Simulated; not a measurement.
# The cost of calculations on Al2H2ClF2

Al2H2ClF2 has 7 atoms, and is taken here with a charge of −1 and with spin multiplicity 1. A run at the MP2/def2-SVPD level took 9.4 s, on 1 thread of an Arm Neoverse V2. Every run below took under ten seconds.

Neighbour distances: Al–Cl 2.13 Å, Al–Al 2.58 Å, Al–F 1.69 Å, Al–H 1.58 Å. No bond of normal length joins Al2H2ClF and F, which come within 3.04 Å. Single point with forces, computed with an electronic-structure code. Settings: def2-SVPD. MP2 took 9.4 s on 1 thread of an Arm Neoverse V2. Result: energy −1143.76081 hartree, correlation energy −0.69366 hartree.

Another geometry was used too. Neighbour distances: Al–Cl 2.13 Å, Al–Al 2.61 Å, Al–F 1.66 Å, Al–H 1.58 Å. No bond of normal length joins Al2H2ClF and F, which come within 3.74 Å. Single point with forces, run with an electronic-structure code. Settings: def2-SVPD. HF took 3.2 s on 1 thread of an Arm Neoverse V2. Result: energy −1143.06106 hartree.

The MP2 run was launched with `dft run input.yaml --threads 1 --pin off --max-ram 2560MiB --backend cpu --events-out ev --progress --plain --runs-dir out`.

Times are wall-clock times, each measured once on a host shared with other jobs, which makes it rough. The program was a development build of December 2026, and later builds may differ in speed. Unless noted, its times include a search for a lower state from other starts. The results hold for the settings shown, and need not be converged.
